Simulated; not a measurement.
What PBE and HSE06 cost for MgZn3S4

The system is a crystal of composition MgZn3S4. A run at the HSE06 level (8 atoms, 4×4×4 k mesh) needed 64 s, on one NVIDIA H100 GPU and 2 threads of an AMD EPYC 7R13 (Zen 3). Every run below took under five minutes.

Cell: 8 atoms, space group I-42m, edges of 6.681 Å, angles of 131.8°, 131.8° and 70.6°, 20.32 Å³ per atom. Single points with forces, stress and bands on a path, computed with an electronic-structure code. Settings: no spin polarisation.

Method  Basis        k mesh  Gap (eV)  Pressure (GPa)  Largest force (eV/Å)  Wall time  Hardware                                            Notes
PBE     PAW, 420 eV  6×6×6   2.43      1.9             0.043                 17 s       2 threads, AMD EPYC 7R13 (Zen 3)                    also fields on a grid
r²SCAN  PAW, 500 eV  6×6×6   3.00      0.0             0.001                 19 s       2 threads, AMD EPYC 7R13 (Zen 3)
HSE06   PAW, 420 eV  4×4×4   3.62      1.1             0.091                 64 s       1 × NVIDIA H100 + 2 threads, AMD EPYC 7R13 (Zen 3)
PBE0    PAW, 420 eV  4×4×4   4.28      0.9             0.081                 60 s       1 × NVIDIA H100 + 2 threads, AMD EPYC 7R13 (Zen 3)

No ratio to PBE is drawn for r²SCAN, HSE06 or PBE0, since the runs differ in hardware or settings.

Starting cell: 8 atoms, space group I-42m, edges of 6.743 Å, angles of 131.8°, 131.8° and 70.6°, 20.88 Å³ per atom. Relaxation of cell and atoms, run with an electronic-structure code. Settings: plane waves to 500 eV with PAW; a 6×6×6 k mesh; no spin polarisation. r²SCAN took 49 s on 2 threads of an AMD EPYC 7R13 (Zen 3). Result: relaxed volume 20.32 Å³/atom, gap 3.00 eV.

The r²SCAN (relaxation) run was launched with:
    dft run input.yaml --threads 2 --pin off --max-ram 20275MiB --backend cpu --events-out ev --progress --plain --runs-dir out

Each time is the wall time of a single run on a host shared with other jobs, which makes it rough. Other jobs may have used the GPU too. The times of the program are those of a development build of December 2026. Gaps are read on the k mesh, which can miss the band edges. The results hold for the settings shown, and need not be converged.
